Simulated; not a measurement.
# B2Br2F4: results and run times by method

B2Br2F4 has 8 atoms, and is taken here with a charge of −1 and with spin multiplicity 2. A run at the PBE0/def2-SVPD level (214 basis functions) took 14 s, on 2 threads of an Arm Neoverse V2. Every run below took under five minutes.

Neighbour distances: B–Br 2.14 Å, B–F 1.32 Å. Single point, computed with an electronic-structure code. Settings: def2-SVPD (214 functions); unrestricted; no search from other starts. PBE0 took 14 s on 2 threads of an Arm Neoverse V2. Result: energy −5595.69883 hartree.

Another geometry was used too. Neighbour distances: B–Br 2.15 Å, B–F 1.32 Å. Single point with forces, computed with an electronic-structure code. Settings: def2-TZVPD (348 functions); unrestricted. r²SCAN50-D4 took 1.7 min on 4 threads of an Arm Neoverse V2. Result: energy −5597.55110 hartree.

The PBE0/def2-SVPD run was launched with `dft run input.yaml --threads 2 --pin off --max-ram 6090MiB --events-out events.jsonl --progress --plain --runs-dir runs`.

Times are wall-clock times, each measured once on a host shared with other jobs, which makes it rough. The times of the program are those of a development build of December 2026. Unless noted, its times include a search for a lower state from other starts. The results hold for the settings shown, and need not be converged.
